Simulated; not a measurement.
# What PBEsol and r²SCAN cost for Na2SrTe2

The system is a crystal of composition Na2SrTe2. A relaxation of cell and atoms at the r²SCAN+rVV10 level (5 atoms, 6×6×6 k mesh) needed 2.9 min, on 2 threads of an Arm Neoverse V1. Every run below took under five minutes.

Starting cell: 5 atoms, space group Immm, edges of 8.625 Å, angles of 148.7°, 141.8° and 50.2°, 41.01 Å³ per atom. Relaxation of cell and atoms, run with an electronic-structure code. Settings: plane waves to 500 eV with PAW; a 6×6×6 k mesh; no spin polarisation. r²SCAN+rVV10 took 2.9 min on 2 threads of an Arm Neoverse V1. Result: relaxed volume 41.24 Å³/atom, gap 1.59 eV.

Starting cell: 5 atoms, space group Immm, edges of 7.619 Å, angles of 146.5°, 138° and 54.8°, 32.48 Å³ per atom. Relaxation of cell and atoms, run with an electronic-structure code. Settings: plane waves to 420 eV with PAW; a 6×6×6 k mesh; no spin polarisation. PBEsol took 69 s on 2 threads of an Arm Neoverse V1. Result: relaxed volume 41.01 Å³/atom, gap 1.32 eV.

The r²SCAN+rVV10 run was launched with `dft run input.yaml --threads 2 --pin off --max-ram 2211MiB --backend cpu --events-out ev --progress --plain --runs-dir out`.

Times are wall-clock times, each measured once on a host shared with other jobs, which makes it rough. The program was a development build of December 2026, and later builds may differ in speed. Gaps are read on the k mesh, which can miss the band edges. The results hold for the settings shown, and need not be converged.
